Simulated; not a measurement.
# C2H4GeS at 2 levels of theory: results, times and hardware

C2H4GeS (SMILES S=[C]1[CH2][GeH2]1) has 8 atoms, and is taken here as neutral and with spin multiplicity 3, which need not be its ground state. A run at the B97/def2-mTZVPP level (121 basis functions) took 12 s, on 2 threads of an Arm Neoverse V2. Every run below took under a minute.

Neighbour distances include: Ge–C 1.94 to 2.00 Å, C–S 1.60 Å, C–C 1.46 Å, Ge–H 1.53 Å. Single point with forces, computed with an electronic-structure code. Settings: def2-mTZVPP (121 functions); unrestricted. B97 took 12 s on 2 threads of an Arm Neoverse V2. Result: energy −2553.51434 hartree, dipole 2.28 D.

Another geometry was used too. Neighbour distances include: Ge–C 2.04 to 2.10 Å, C–S 1.68 Å, C–C 1.53 Å, Ge–H 1.60 Å. The geometry need not be a minimum. Single point with forces, run with an electronic-structure code. Settings: def2-TZVP (171 functions); unrestricted. revPBE-D4 took 6.5 s on 2 threads of an Arm Neoverse V2. Result: energy −2553.47615 hartree, dipole 2.22 D.

The B97/def2-mTZVPP run was launched with `dft run in.yaml --threads 2 --pin off --events-out ev --progress --plain --max-ram 4352MiB`.

Times are wall-clock times, each measured once on a host shared with other jobs, which makes it rough. The program was a development build of December 2026, and later builds may differ in speed. Unless noted, its times include a search for a lower state from other starts. Results belong to these settings; their convergence is not shown here.
